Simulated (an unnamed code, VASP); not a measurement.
# The cost of calculations on TaCuP2

The system is a crystal of composition TaCuP2. A relaxation of cell and atoms at the r²SCAN+rVV10 level (8 atoms, 6×6×6 k mesh) needed 77 s in the unnamed code, on 4 threads of an Intel Xeon Platinum 8488C (Sapphire Rapids).

Starting cell: 8 atoms, space group I4_1/amd, edges of 6.132 Å, angles of 132.6°, 132.6° and 69.3°, 15.34 Å³ per atom. Relaxation of cell and atoms, computed with the unnamed code. Settings: plane waves to 500 eV with PAW; a 6×6×6 k mesh; no spin polarisation. r²SCAN+rVV10 took 77 s on 4 threads of an Intel Xeon Platinum 8488C (Sapphire Rapids). Result: relaxed volume 15.69 Å³/atom, no gap.

The cell is the same as at the start above. Single point with forces, stress and fields on a grid, run with VASP 6.6.1. Settings: plane waves to 600 eV with PAW (Cu, P, Ta_pv); a 6×6×6 k mesh; no spin polarisation; PBEsol. Result: no gap, pressure 0.2 GPa, largest force 0.011 eV/Å.

The r²SCAN+rVV10 run was launched with `dft run input.yaml --threads 4 --pin off --max-ram 4608MiB --backend cpu --events-out ev --progress --plain --runs-dir out`.

Times are wall-clock times, each measured once on a shared host, where other jobs can slow it. The times of the unnamed code are those of a development build of December 2026. The results hold for the settings shown, and need not be converged.
